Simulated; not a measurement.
# Timings for Ge2Te: PBE, CCSD(T) and more

Ge2Te has 3 atoms, and is taken here with a charge of +1 and with spin multiplicity 2. A run at the CCSD(T)/def2-SVP level (90 basis functions) finished in 12 s, on 4 threads of an Arm Neoverse N1, building on an earlier run. Every run below took under a minute.

Neighbour distances: Ge–Te 2.58 Å, Ge–Ge 2.74 Å. Single points, computed with an electronic-structure code. Settings: unrestricted; no search from other starts; core potential; started from an earlier run. Hardware for each run: 4 threads of an Arm Neoverse N1.

| Method | Basis | Energy (hartree) | Correlation energy (hartree) | Wall time | Notes |
| --- | --- | --- | --- | --- | --- |
| PBE-D4 | def2-TZVP (146 functions) | −4421.18751 | – | 3.9 s | also forces |
| B97M-V | def2-TZVP (146 functions) | −4421.00424 | – | 15 s |  |
| r²SCAN-D4 | def2-TZVP (146 functions) | −4421.88685 | – | 9.5 s |  |
| HF | def2-TZVP (146 functions) | −4417.53030 | – | 6.0 s |  |
| CAM-B3LYP-D4 | def2-TZVP (146 functions) | −4422.03049 | – | 8.0 s |  |
| LC-ωPBE | def2-TZVP (146 functions) | −4421.24032 | – | 9.0 s |  |
| PBE0-D4 | def2-TZVP (146 functions) | −4421.29566 | – | 7.0 s |  |
| B2PLYP | def2-TZVP (146 functions) | −4420.89430 | – | 9.0 s | 22 frozen orbitals |
| MP2 | def2-TZVP (146 functions) | −4418.40538 | −0.87508 | 6.0 s | 22 frozen orbitals |
| RPA@PBE | def2-TZVP (146 functions) | −4418.67905 | −1.20968 | 6.5 s | 22 frozen orbitals |
| CCSD(T) | def2-SVP (90 functions) | −4417.52168 | −0.53374 | 12 s | 22 frozen orbitals |

No ratio to PBE-D4/def2-TZVP is drawn for the higher levels, since the runs differ in settings.

The CCSD(T)/def2-SVP run was launched with `dft run in.yaml --threads 4 --pin off --events-out ev --progress --plain --max-ram 3916MiB`.

Times are wall-clock times, each measured once on a shared host, where other jobs can slow it. The program was a development build of December 2026, and later builds may differ in speed. The results hold for the settings shown, and need not be converged.
